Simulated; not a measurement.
# Timings for CH12NPSi3: r²SCAN, CCSD(T) and more

CH12NPSi3 (SMILES C[SiH](P)N([SiH3])[SiH3]) has 18 atoms, and is taken here as neutral and with spin multiplicity 1. A run at the CCSD(T)/def2-SVP level (160 basis functions) took 30 s, on 4 threads of an Arm Neoverse V1.

Neighbour distances include: Si–P 2.29 Å, Si–N 1.76 to 1.77 Å, Si–C 1.88 Å, P–H 1.43 Å. Single points, computed with an electronic-structure code. Each one ran with 4 threads of an Arm Neoverse V1.
- MP2 (def2-TZVPP, 398 functions; 22 frozen orbitals): 14 s; energy −1307.94103 hartree, correlation energy −0.92678 hartree
- CCSD(T) (def2-SVP, 160 functions; 22 frozen orbitals): 30 s; energy −1307.33118 hartree, correlation energy −0.85991 hartree

No ratio is drawn from the two times, since the runs differ in settings.

Another geometry was used too. Neighbour distances include: Si–P 2.24 Å, Si–N 1.74 to 1.75 Å, Si–C 1.91 Å, P–H 1.38 Å. Single point, run with an electronic-structure code. Settings: def2-SVP (160 functions); no search from other starts. r²SCAN-D4 took 2.7 s on 4 threads of an Arm Neoverse V1. Result: energy −1309.35779 hartree.

The CCSD(T)/def2-SVP run was launched with `dft run input.yaml --threads 4 --pin off --max-ram 7830MiB --events-out events.jsonl --progress --plain --runs-dir runs`.

Times are wall-clock times, each measured once on a host shared with other jobs, which makes it rough. The times of the program are those of a development build of December 2026. Unless noted, its times include a search for a lower state from other starts. The results hold for the settings shown, and need not be converged.
